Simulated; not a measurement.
# The cost of calculations on CHFLiSi

CHFLiSi (SMILES [F][Li-][C+]=[SiH]) has 5 atoms, and is taken here as neutral and with spin multiplicity 2. A run at the r²SCAN-D4/def2-SVP level (60 basis functions) needed 7.8 s, on 1 thread of an Arm Neoverse V1. Every run below took under ten seconds.

Neighbour distances: Si–C 1.70 Å, Li–F 1.55 Å, Li–C 2.21 Å, Si–H 1.46 Å. Single points, computed with an electronic-structure code. Settings: unrestricted. Each one ran with 1 thread of an Arm Neoverse V1.

| Method | Basis | Energy (hartree) | Wall time | Notes |
| --- | --- | --- | --- | --- |
| r²SCAN-D4 | def2-SVP (60 functions) | −435.08638 | 7.8 s | no search from other starts |
| HF | STO-3G (25 functions) | −428.72938 | 0.97 s |  |

No cost ratio is given, since the runs differ in settings. ⟨S²⟩ of the unrestricted determinant reaches 1.37, against 0.75 for a pure spin state.

The r²SCAN-D4/def2-SVP run was launched with `dft run input.yaml --threads 1 --pin off --max-ram 2610MiB --events-out events.jsonl --progress --plain --runs-dir runs`.

Each time is the wall time of a single run on a host shared with other jobs, which makes it rough. The times of the program are those of a development build of December 2026. Unless noted, its times include a search for a lower state from other starts. The results hold for the settings shown, and need not be converged.
